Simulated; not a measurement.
# W2N6H12: results and run times by method

W2N6H12 has 20 atoms, and is taken here as neutral and with spin multiplicity 1. A run at the RPA@PBE/def2-TZVP level (338 basis functions) finished in 30 s, on 4 threads of an Arm Neoverse V1, building on an earlier run. Every run below took under a minute.

Neighbour distances: W–W 2.28 Å, W–N 1.98 Å, N–H 1.02 Å. Single points, run with an electronic-structure code. Settings: def2-TZVP (338 functions); no search from other starts; core potential; started from an earlier run. Each one ran with 4 threads of an Arm Neoverse V1.

| Method | Energy (hartree) | Correlation energy (hartree) | HOMO–LUMO gap (eV) | Wall time | Notes |
| --- | --- | --- | --- | --- | --- |
| LDA | −467.37092 | – | 3.39 | 3.9 s |  |
| PBE-D4 | −470.00737 | – | 3.49 | 6.5 s |  |
| r²SCAN-D4 | −470.18686 | – | 3.85 | 15 s | also forces |
| LC-ωPBE | −470.07573 | – | 9.34 | 11 s |  |
| PBE0-D4 | −469.88823 | – | 5.15 | 14 s |  |
| B2PLYP | −469.75376 | – | – | 26 s | 6 frozen orbitals |
| MP2 | −468.95252 | −2.24981 | – | 24 s | 6 frozen orbitals |
| RPA@PBE | −469.76213 | −3.18037 | – | 30 s | 6 frozen orbitals |

No ratio to PBE-D4 is drawn for the higher levels, because of different settings or a start from an earlier run.

The RPA@PBE run was launched with `dft run in.yaml --threads 4 --pin off --events-out ev --progress --plain --max-ram 4787MiB`.

Each time is the wall time of a single run on a host shared with other jobs, which makes it rough. The times of the program are those of a development build of December 2026. Results belong to these settings; their convergence is not shown here.
